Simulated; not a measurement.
# Timings for NbCu3Te4: PBE, HSE06 and more

The system is a crystal of composition NbCu3Te4. A run at the HSE06 level (8 atoms, 4×4×4 k mesh) took 3.8 min, on 4 threads of an Arm Neoverse V2. Every run below took under five minutes.

Cell: 8 atoms, space group P-43m, edges of 5.964 Å, angles of 90°, 26.52 Å³ per atom. Single points with forces, stress and bands on a path, run with an electronic-structure code. Settings: a 4×4×4 k mesh; no spin polarisation.
- PBE (plane waves to 420 eV with PAW): 11 s on 2 threads of an Arm Neoverse V2; gap 0.97 eV, pressure 1.3 GPa, largest force 0.229 eV/Å
- r²SCAN (plane waves to 500 eV with PAW; also fields on a grid): 12 s on 4 threads of an Arm Neoverse V2; gap 1.12 eV, pressure 0.0 GPa, largest force 0.000 eV/Å
- HSE06 (plane waves to 420 eV with PAW): 3.8 min on 4 threads of an Arm Neoverse V2; gap 1.58 eV, pressure 0.3 GPa, largest force 0.211 eV/Å
- PBE0 (plane waves to 420 eV with PAW): 3.9 min on 4 threads of an Arm Neoverse V2; gap 2.24 eV, pressure 0.2 GPa, largest force 0.218 eV/Å

No ratio to PBE is drawn for r²SCAN, HSE06 or PBE0, since the runs differ in hardware or settings. The gap is 0.61 eV wider with HSE06 than with PBE.

Starting cell: 8 atoms, space group P-43m, edges of 5.972 Å, angles of 90°, 26.62 Å³ per atom. Relaxations of cell and atoms, run with an electronic-structure code. Settings: a 6×6×6 k mesh; no spin polarisation.
- PBE (plane waves to 420 eV with PAW; also fields on a grid): 2.1 min on 1 thread of an Intel Xeon Platinum 8488C (Sapphire Rapids); relaxed volume 27.13 Å³/atom, gap 0.97 eV
- r²SCAN (plane waves to 500 eV with PAW): 4.2 min on 1 thread of an Arm Neoverse V2; relaxed volume 26.48 Å³/atom, gap 1.12 eV

No ratio is drawn from the two times, since the runs differ in hardware and settings.

The HSE06 run was launched with `dft run input.yaml --threads 4 --pin off --max-ram 5529MiB --backend cpu --events-out ev --progress --plain --runs-dir out`.

Times are wall-clock times, each measured once on a host shared with other jobs, which makes it rough. The program was a development build of December 2026, and later builds may differ in speed. Gaps are read on the k mesh, which can miss the band edges. Results belong to these settings; their convergence is not shown here.
